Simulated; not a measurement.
# The cost of calculations on CH2O2S

CH2O2S has 6 atoms, and is taken here as neutral and with spin multiplicity 1. A run at the CCSD(T)/def2-TZVPP level (163 basis functions) needed 23 s, on 2 threads of an Arm Neoverse V2. Every run below took under a minute.

Neighbour distances: C–S 1.77 Å, C–O 1.20 to 1.34 Å, S–H 1.34 Å, O–H 0.97 Å. Single points, run with an electronic-structure code. Each run used 2 threads of an Arm Neoverse V2.

| Method | Basis | Energy (hartree) | Correlation energy (hartree) | HOMO–LUMO gap (eV) | Wall time | Notes |
| --- | --- | --- | --- | --- | --- | --- |
| LDA | def2-TZVPP (163 functions) | −585.28004 | – | – | 0.75 s |  |
| PBE-D4 | def2-TZVPP (163 functions) | −587.69961 | – | – | 1.3 s |  |
| B97M-V | def2-TZVPP (163 functions) | −587.91544 | – | – | 4.8 s |  |
| r²SCAN-D4 | def2-TZVPP (163 functions) | −587.94456 | – | – | 2.4 s |  |
| B3LYP-D4 | def2-TZVPP (163 functions) | −588.08607 | – | – | 1.6 s |  |
| PBE0-D4 | def2-TZVPP (163 functions) | −587.72361 | – | 8.07 | 1.6 s |  |
| ωB97M-V | def2-TZVPP (163 functions) | −587.98683 | – | – | 4.9 s |  |
| PBE-QIDH | def2-TZVPP (163 functions) | −587.60386 | – | – | 2.8 s | 8 frozen orbitals |
| MP2 | def2-QZVPP (301 functions) | −587.28077 | −0.86118 | – | 8.0 s | 8 frozen orbitals |
| RPA@PBE | def2-TZVPP (163 functions) | −587.58647 | −1.24093 | – | 2.5 s | 8 frozen orbitals |
| CCSD(T) | def2-TZVPP (163 functions) | −587.24989 | −0.84995 | – | 23 s | 8 frozen orbitals |

On like hardware and at like settings, PBE-QIDH/def2-TZVPP took about 2.2 times as long as PBE-D4/def2-TZVPP, RPA@PBE/def2-TZVPP about 1.9 times and CCSD(T)/def2-TZVPP about 18 times. No ratio to PBE-D4/def2-TZVPP is drawn for MP2/def2-QZVPP, since the runs differ in settings.

The CCSD(T)/def2-TZVPP run was launched with `dft run in.yaml --threads 2 --pin off --events-out ev --progress --plain --max-ram 4352MiB`.

Times are wall-clock times, each measured once on a shared host, where other jobs can slow it. The program was a development build of December 2026, and later builds may differ in speed. Unless noted, its times include a search for a lower state from other starts. The results hold for the settings shown, and need not be converged.
